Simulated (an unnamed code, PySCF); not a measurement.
# C5H8B2: results and run times by method

C5H8B2 has 15 atoms, and is taken here as neutral and with spin multiplicity 1. A run at the CCSD(T)/def2-SVP level (138 basis functions) finished in 30 s in the unnamed code, on 2 threads of an Intel Xeon Platinum 8259CL (Cascade Lake).

Neighbour distances: C–C 1.40 to 1.48 Å, B–C 1.53 to 1.74 Å, C–H 1.09 Å, B–H 1.20 to 1.21 Å. Single points, computed with the unnamed code. Hardware for each run: 2 threads of an Intel Xeon Platinum 8259CL (Cascade Lake).

| Method | Basis | Energy (hartree) | Correlation energy (hartree) | Wall time | Notes |
| --- | --- | --- | --- | --- | --- |
| MP2 | def2-TZVPP (329 functions) | −244.39924 | −1.02046 | 15 s | 7 frozen orbitals |
| CCSD(T) | def2-SVP (138 functions) | −244.05403 | −0.93695 | 30 s | 7 frozen orbitals |

No ratio is drawn from the two times, since the runs differ in settings.

Another geometry was used too. Neighbour distances: C–C 1.38 to 1.49 Å, B–C 1.53 to 1.73 Å, C–H 1.08 Å, B–H 1.17 Å. NMR calculation with field gradients and fields on a grid, run with PySCF 2.14.0 (with in-house routines). Settings: pcSseg-1 (159 functions); density fitting; PBE0. Result: mean C shielding 43.2 ppm, mean H shielding 25.31 ppm, HOMO–LUMO gap 5.23 eV.

Neighbour distances: C–C 1.38 to 1.49 Å, B–C 1.53 to 1.73 Å, C–H 1.08 Å, B–H 1.17 Å. Single point, computed with the unnamed code. Settings: def2-SVP (138 functions); no search from other starts. r²SCAN-D4 took 2.7 s on 2 threads of an Intel Xeon Platinum 8259CL (Cascade Lake). Result: energy −244.64519 hartree, HOMO–LUMO gap 3.65 eV.

The CCSD(T)/def2-SVP run was launched with `dft run input.yaml --threads 2 --pin off --max-ram 5220MiB --events-out events.jsonl --progress --plain --runs-dir runs`.

Times are wall-clock times, each measured once on a host shared with other jobs, which makes it rough. The unnamed code was a development build of December 2026, and later builds may differ in speed. Unless noted, its times include a search for a lower state from other starts. The results hold for the settings shown, and need not be converged.
